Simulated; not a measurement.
# Hg3 at 9 levels of theory: results, times and hardware

Hg3 has 3 atoms, and is taken here with a charge of +1 and with spin multiplicity 2. A run at the CCSD(T)/def2-SVP level (96 basis functions) finished in 27 s, on 4 threads of an Arm Neoverse V1, building on an earlier run. Every run below took under a minute.

Neighbour distances: Hg–Hg 2.88 Å. Single points, computed with an electronic-structure code. Settings: unrestricted; no search from other starts; core potential; started from an earlier run. Each one ran with 4 threads of an Arm Neoverse V1.

| Method | Basis | Energy (hartree) | Correlation energy (hartree) | Wall time | Notes |
| --- | --- | --- | --- | --- | --- |
| LDA | def2-TZVP (129 functions) | −459.61034 | – | 1.1 s |  |
| PBE | def2-TZVP (129 functions) | −460.38318 | – | 2.3 s |  |
| r²SCAN | def2-TZVP (129 functions) | −460.47119 | – | 4.4 s |  |
| B3LYP | def2-TZVP (129 functions) | −460.44200 | – | 3.6 s |  |
| r²SCANh | def2-TZVP (129 functions) | −460.40057 | – | 6.0 s |  |
| ωB97M-V | def2-TZVP (129 functions) | −460.00539 | – | 11 s |  |
| MP2 | def2-TZVP (129 functions) | −458.70989 | −1.30383 | 1.9 s | no frozen orbitals |
| RPA@PBE | def2-TZVP (129 functions) | −458.98804 | −1.64020 | 4.8 s | no frozen orbitals |
| CCSD(T) | def2-SVP (96 functions) | −458.41534 | −1.02908 | 27 s | no frozen orbitals |

No ratio to PBE/def2-TZVP is drawn for the higher levels, because of different settings or a start from an earlier run.

The CCSD(T)/def2-SVP run was launched with `dft run in.yaml --threads 4 --pin off --events-out ev --progress --plain --max-ram 3916MiB`.

Times are wall-clock times, each measured once on a shared host, where other jobs can slow it. The times of the program are those of a development build of December 2026. Results belong to these settings; their convergence is not shown here.
